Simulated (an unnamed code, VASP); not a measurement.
# The cost of calculations on Mg16O17

The system is a supercell of composition Mg16O17 with a charge of −1 per cell. A run at the HSE06 level (33 atoms, 1×1×1 shifted k mesh) finished in 33 s in the unnamed code, on 8 threads of an Intel Xeon Platinum 8488C (Sapphire Rapids), building on an earlier run.

Cell: 33 atoms, edges of 7.369 Å, angles of 109.5°, 9.33 Å³ per atom. Single points with forces, run with the unnamed code. Settings: a 1×1×1 shifted k mesh; spin-polarised; total moment held. Each one ran with 8 threads of an Intel Xeon Platinum 8488C (Sapphire Rapids).

| Method | Basis | Gap (eV) | Largest force (eV/Å) | Net moment (μB) | Wall time | Notes |
| --- | --- | --- | --- | --- | --- | --- |
| PBE | PAW (an earlier set), 550 eV | 1.40 | 0.021 | 1.00 | 4.5 s |  |
| r²SCAN | PAW (an earlier set), 500 eV | 2.24 | 0.096 | 1.00 | 6.9 s |  |
| HSE06 | PAW (an earlier set), 420 eV | 3.71 | 0.312 | 1.00 | 33 s | started from an earlier run; also populations, field gradients and analysis of states |

No ratio to PBE is drawn for r²SCAN or HSE06, since the runs differ in settings.

The cell is the same as above. Single points with forces, stress and populations, run with VASP 6.6.1. Settings: spin-polarised; total moment held.

| Method | Basis | k mesh | Largest force (eV/Å) | Net moment (μB) | Hardware | Notes |
| --- | --- | --- | --- | --- | --- | --- |
| PBE | PAW (Mg, O), 520 eV | 1×1×1 | 0.073 | 1.00 | 1 MPI rank, Intel Xeon Platinum 8481C (Sapphire Rapids) |  |
| r²SCAN | PAW (Mg, O), 580 eV | 1×1×1 shifted | 0.086 | 1.00 | 1 MPI rank, AMD EPYC (Zen 5) | symmetry off; also fields on a grid |
| HSE06 | PAW (Mg, O), 520 eV | 1×1×1 shifted | 0.289 | 1.00 | 1 MPI rank, AMD EPYC (Zen 5) | PRECFOCK = Fast; symmetry off; also field gradients |

The HSE06 (unnamed code) run was launched with `dft run input.yaml --threads 8 --pin off --max-ram 19783MiB --backend cpu --events-out ev --progress --plain --runs-dir out`.

Each time is the wall time of a single run on a shared host, where other jobs can slow it. The times of the unnamed code are those of a development build of December 2026. With spin, its times can include a search for a lower state. Gaps lie between the cell's highest filled and lowest empty level on the k mesh. The 1×1×1 mesh is coarse, and a denser one would cost more. The results hold for the settings shown, and need not be converged.
